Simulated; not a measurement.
# How long does r²SCAN take for Rh?

The system is a wire of composition Rh. A relaxation of the atoms and part of the cell at the r²SCAN level (1 atom, 1×1×26 k mesh) needed 78 s, on 2 threads of an Intel Xeon at 2.7 GHz. Every run below took under five minutes.

Starting cell: 1 atom, edges of 9.000, 9.300 and 2.418 Å, angles of 90°. Relaxation of the atoms and part of the cell, computed with an electronic-structure code. Further output: populations and fields on a grid. Settings: plane waves to 500 eV with PAW; a 1×1×26 k mesh; spin-polarised. r²SCAN took 78 s on 2 threads of an Intel Xeon at 2.7 GHz. Result: no gap, net moment 2.00 μB.

Another structure of this composition, at the start: 1 atom, edges of 9.000, 9.300 and 2.437 Å, angles of 90°. Relaxation of the atoms and part of the cell, computed with an electronic-structure code. Further output: populations and fields on a grid. Settings: plane waves to 420 eV with PAW; a 1×1×26 k mesh; spin-polarised. PBE took 31 s on 2 threads of an AMD EPYC 7R13 (Zen 3). Result: no gap, net moment 0.23 μB.

The r²SCAN run was launched with `dft run input.yaml --threads 2 --pin off --max-ram 5120MiB --backend cpu --events-out ev --progress --plain --runs-dir out`.

Times are wall-clock times, each measured once on a host shared with other jobs, which makes it rough. The program was a development build of December 2026, and later builds may differ in speed. With spin, its times can include a search for a lower state. The 1×1×26 mesh is coarse, and a denser one would cost more. Some runs may not have reached the lowest state. The results hold for the settings shown, and need not be converged.
